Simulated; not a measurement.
# C2H2P2: results and run times by method

C2H2P2 (SMILES C#CP=P) has 6 atoms, and is taken here as neutral and with spin multiplicity 1. A run at the r²SCAN-D4/def2-SVP level (74 basis functions) took 1.6 s, on 1 thread of an Arm Neoverse V2. Every run below took under ten seconds.

Neighbour distances include: P–P 2.04 Å, C–P 1.75 Å, C–C 1.21 Å, P–H 1.40 Å. Single points, computed with an electronic-structure code. Each run used 1 thread of an Arm Neoverse V2.

| Method | Basis | Energy (hartree) | Wall time | Notes |
| --- | --- | --- | --- | --- |
| r²SCAN-D4 | def2-SVP (74 functions) | −759.65387 | 1.6 s | no search from other starts |
| HF | STO-3G (30 functions) | −749.65850 | 0.12 s |  |

No cost ratio is given, since the runs differ in settings.

The r²SCAN-D4/def2-SVP run was launched with `dft run input.yaml --threads 1 --pin off --max-ram 2610MiB --events-out events.jsonl --progress --plain --runs-dir runs`.

Times are wall-clock times, each measured once on a host shared with other jobs, which makes it rough. The program was a development build of December 2026, and later builds may differ in speed. Unless noted, its times include a search for a lower state from other starts. Results belong to these settings; their convergence is not shown here.
